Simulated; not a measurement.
# How long does r²SCAN take for Mg2Mn3NiS8?

The system is a crystal of composition Mg2Mn3NiS8. A run at the r²SCAN level (14 atoms, 6×6×6 k mesh) took 19 min, on 1 thread of an Intel Xeon at 2.5 GHz (Skylake/Cascade Lake).

Cell: 14 atoms, space group R-3m, edges of 7.201 Å, angles of 59.9°, 18.81 Å³ per atom. Single points with forces, stress, populations and field gradients, computed with an electronic-structure code. Settings: a 6×6×6 k mesh; spin-polarised. Hardware for each run: 1 thread of an Intel Xeon at 2.5 GHz (Skylake/Cascade Lake).
- PBE (plane waves to 420 eV with PAW): 7.7 min; no gap, pressure −0.4 GPa, largest force 0.130 eV/Å, net moment 8.99 μB
- r²SCAN (plane waves to 500 eV with PAW): 19 min; no gap, pressure 0.3 GPa, largest force 0.343 eV/Å, net moment 9.02 μB

No ratio is drawn from the two times, since the runs differ in settings.

The r²SCAN run was launched with `dft run input.yaml --threads 1 --pin off --max-ram 3072MiB --backend cpu --events-out ev --progress --plain --runs-dir out`.

Times are wall-clock times, each measured once on a host shared with other jobs, which makes it rough. The program was a development build of December 2026, and later builds may differ in speed. With spin, its times can include a search for a lower state. Some runs may not have reached the lowest state. The results hold for the settings shown, and need not be converged.
